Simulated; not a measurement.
C2H2AlF: results and run times by method

C2H2AlF (SMILES FC#[C][AlH2]) has 6 atoms, and is taken here as neutral and with spin multiplicity 1. A run at the CCSD(T)/def2-TZVPP level (163 basis functions) needed 21 s, on 2 threads of an Arm Neoverse V1. Every run below took under a minute.

Neighbour distances: Al–C 1.89 Å, C–F 1.27 Å, C–C 1.21 Å, Al–H 1.58 Å. Single points, run with an electronic-structure code. Hardware for each run: 2 threads of an Arm Neoverse V1.

Method     Basis                       Energy (hartree)  Correlation energy (hartree)  HOMO–LUMO gap (eV)  Dipole (D)  Wall time  Notes
LDA        def2-TZVPP (163 functions)  −417.25850        –                             4.05                –           0.80 s
BLYP-D4    def2-TZVPP (163 functions)  −419.65077        –                             4.14                –           1.4 s
B97M-V     def2-TZVPP (163 functions)  −419.58241        –                             4.59                –           5.5 s
r²SCAN-D4  def2-TZVPP (163 functions)  −419.55089        –                             4.74                0.40        3.3 s      also forces
BHLYP-D4   def2-TZVPP (163 functions)  −419.58972        –                             8.08                –           2.0 s
HSE06-D4   def2-TZVPP (163 functions)  −419.34641        –                             5.41                –           1.9 s
PBE0-D4    def2-TZVPP (163 functions)  −419.36089        –                             6.18                –           1.8 s
B2PLYP     def2-TZVPP (163 functions)  −419.43388        –                             –                   –           3.3 s      8 frozen orbitals
MP2        def2-QZVPP (301 functions)  −418.92775        −0.66679                      –                   –           8.0 s      8 frozen orbitals
RPA@PBE    def2-TZVPP (163 functions)  −419.19280        −0.99358                      –                   –           2.8 s      8 frozen orbitals
CCSD(T)    def2-TZVPP (163 functions)  −418.91029        −0.66377                      –                   –           21 s       8 frozen orbitals

With matching settings and hardware, B2PLYP/def2-TZVPP took about 2.4 times as long as BLYP-D4/def2-TZVPP, RPA@PBE/def2-TZVPP about 2.1 times and CCSD(T)/def2-TZVPP about 15 times. No ratio to BLYP-D4/def2-TZVPP is drawn for r²SCAN-D4/def2-TZVPP or MP2/def2-QZVPP, since the runs differ in settings.

The CCSD(T)/def2-TZVPP run was launched with:
    dft run in.yaml --threads 2 --pin off --events-out ev --progress --plain --max-ram 4352MiB

Times are wall-clock times, each measured once on a host shared with other jobs, which makes it rough. The times of the program are those of a development build of December 2026. Unless noted, its times include a search for a lower state from other starts. Results belong to these settings; their convergence is not shown here.
